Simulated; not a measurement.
# The cost of calculations on CH2FSi

CH2FSi (SMILES [CH+]=[SiH]F) has 5 atoms, and is taken here with a charge of +1 and with spin multiplicity 3, which need not be its ground state. A run at the CCSD(T)/def2-TZVPP level (132 basis functions) took 76 s, on 1 thread of an Intel Xeon at 2.5 GHz (Skylake/Cascade Lake). Every run below took under five minutes.

Neighbour distances: Si–F 1.58 Å, Si–C 1.76 Å, Si–H 1.47 Å, C–H 1.09 Å. Single point, run with an electronic-structure code. Settings: def2-TZVPP (132 functions); unrestricted. CCSD(T) (7 frozen orbitals) took 76 s on 1 thread of an Intel Xeon at 2.5 GHz (Skylake/Cascade Lake). Result: energy −427.63146 hartree, correlation energy −0.48399 hartree.

Another geometry was used too. Neighbour distances: Si–F 1.58 Å, Si–C 1.82 Å, Si–H 1.44 Å, C–H 1.10 Å. Single point, run with an electronic-structure code. Settings: def2-SVP (56 functions); unrestricted; no search from other starts. r²SCAN-D4 took 3.3 s on 1 thread of an Intel Xeon at 2.5 GHz (Skylake/Cascade Lake). Result: energy −427.92025 hartree.

The CCSD(T)/def2-TZVPP run was launched with `dft run input.yaml --threads 1 --pin off --max-ram 2610MiB --events-out events.jsonl --progress --plain --runs-dir runs`.

Each time is the wall time of a single run on a host shared with other jobs, which makes it rough. The times of the program are those of a development build of December 2026. Unless noted, its times include a search for a lower state from other starts. The results hold for the settings shown, and need not be converged.
